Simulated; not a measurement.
# Timings for Hf2SiO4: PBE and r²SCAN

The system is a crystal of composition Hf2SiO4. A run at the r²SCAN level (7 atoms, 8×8×6 k mesh) needed 2.1 min, on 1 thread of an Intel Xeon at 2.5 GHz (Skylake/Cascade Lake). Every run below took under ten minutes.

Cell: 7 atoms, space group C2/m, edges of 5.747, 5.747 and 5.927 Å, angles of 102.1°, 102.1° and 34.2°, 15.33 Å³ per atom. Single points with forces and stress, computed with an electronic-structure code. Settings: an 8×8×6 k mesh; no spin polarisation. Each one ran with 1 thread of an Intel Xeon at 2.5 GHz (Skylake/Cascade Lake).

| Method | Basis | Gap (eV) | Pressure (GPa) | Largest force (eV/Å) | Wall time | Notes |
| --- | --- | --- | --- | --- | --- | --- |
| PBE | PAW, 420 eV | 0.75 | 0.0 | 0.006 | 6.3 min | also bands on a path, DOS, Bader charges, populations and fields on a grid |
| r²SCAN | PAW, 500 eV | 1.08 | −3.5 | 0.272 | 2.1 min |  |

No ratio is drawn from the two times, since the runs differ in settings.

The r²SCAN run was launched with `dft run input.yaml --threads 1 --pin off --max-ram 2560MiB --backend cpu --events-out ev --progress --plain --runs-dir out`.

Times are wall-clock times, each measured once on a shared host, where other jobs can slow it. The times of the program are those of a development build of December 2026. Gaps are read on the k mesh, which can miss the band edges. The results hold for the settings shown, and need not be converged.
